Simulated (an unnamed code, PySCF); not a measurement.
How long does CCSD(T) take for C4H8OSi?

C4H8OSi (SMILES O=CC1([SiH3])CC1) has 14 atoms, and is taken here as neutral and with spin multiplicity 1. A run at the CCSD(T)/def2-SVP level (128 basis functions) finished in 11 s in the unnamed code, on 2 threads of an Intel Xeon 6975P-C (Granite Rapids).

Neighbour distances include: Si–C 1.89 Å, C–O 1.21 Å, C–C 1.48 to 1.54 Å, Si–H 1.49 Å. Single points, run with the unnamed code. Hardware for each run: 2 threads of an Intel Xeon 6975P-C (Granite Rapids).

Method   Basis                       Energy (hartree)  Correlation energy (hartree)  Wall time  Notes
MP2      def2-TZVPP (309 functions)  −520.99560        −1.01609                      9.6 s      10 frozen orbitals
CCSD(T)  def2-SVP (128 functions)    −520.53226        −0.91414                      11 s       10 frozen orbitals

No cost ratio is given, since the runs differ in settings.

Another geometry was used too. Neighbour distances include: Si–C 1.90 Å, C–O 1.21 Å, C–C 1.46 to 1.52 Å, Si–H 1.46 to 1.47 Å. NMR calculation with field gradients and fields on a grid, run with PySCF 2.14.0 (with in-house routines). Settings: pcSseg-1 (149 functions); density fitting; PBE0. Result: mean C shielding 123.3 ppm, mean H shielding 28.62 ppm, HOMO–LUMO gap 6.87 eV.

Another geometry was used too. Neighbour distances include: Si–C 1.90 Å, C–O 1.20 Å, C–C 1.48 to 1.50 Å, Si–H 1.46 Å. Single point, run with the unnamed code. Settings: def2-SVP (128 functions); no search from other starts. r²SCAN-D4 took 1.8 s on 2 threads of an Intel Xeon 6975P-C (Granite Rapids). Result: energy −521.47988 hartree, HOMO–LUMO gap 4.25 eV.

The CCSD(T)/def2-SVP run was launched with:
    dft run input.yaml --threads 2 --pin off --max-ram 5220MiB --events-out events.jsonl --progress --plain --runs-dir runs

Each time is the wall time of a single run on a host shared with other jobs, which makes it rough. The times of the unnamed code are those of a development build of December 2026. Unless noted, its times include a search for a lower state from other starts. Results belong to these settings; their convergence is not shown here.
